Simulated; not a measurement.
# Timings for K2MgF4: PBEsol and r²SCAN

The system is a crystal of composition K2MgF4. A relaxation of cell and atoms at the r²SCAN+rVV10 level (7 atoms, 4×4×8 k mesh) needed 29 s, on 4 threads of an Arm Neoverse V2. Every run below took under a minute.

Starting cell: 7 atoms, space group Cmmm, edges of 6.368, 6.368 and 3.257 Å, angles of 90°, 90° and 104.5°, 18.27 Å³ per atom. Relaxation of cell and atoms, run with an electronic-structure code. Settings: plane waves to 500 eV with PAW; a 4×4×8 k mesh; no spin polarisation. r²SCAN+rVV10 took 29 s on 4 threads of an Arm Neoverse V2. Result: relaxed volume 18.05 Å³/atom, gap 6.46 eV.

Starting cell: 7 atoms, space group Cmmm, edges of 5.746, 5.746 and 3.296 Å, angles of 90°, 90° and 109.6°, 14.65 Å³ per atom. Relaxation of cell and atoms, computed with an electronic-structure code. Settings: plane waves to 420 eV with PAW; a 4×4×6 k mesh; no spin polarisation. PBEsol took 25 s on 4 threads of an Arm Neoverse V2. Result: relaxed volume 18.27 Å³/atom, gap 5.97 eV.

The r²SCAN+rVV10 run was launched with `dft run input.yaml --threads 4 --pin off --max-ram 4608MiB --backend cpu --events-out ev --progress --plain --runs-dir out`.

Times are wall-clock times, each measured once on a host shared with other jobs, which makes it rough. The program was a development build of December 2026, and later builds may differ in speed. Gaps are read on the k mesh, which can miss the band edges. Results belong to these settings; their convergence is not shown here.
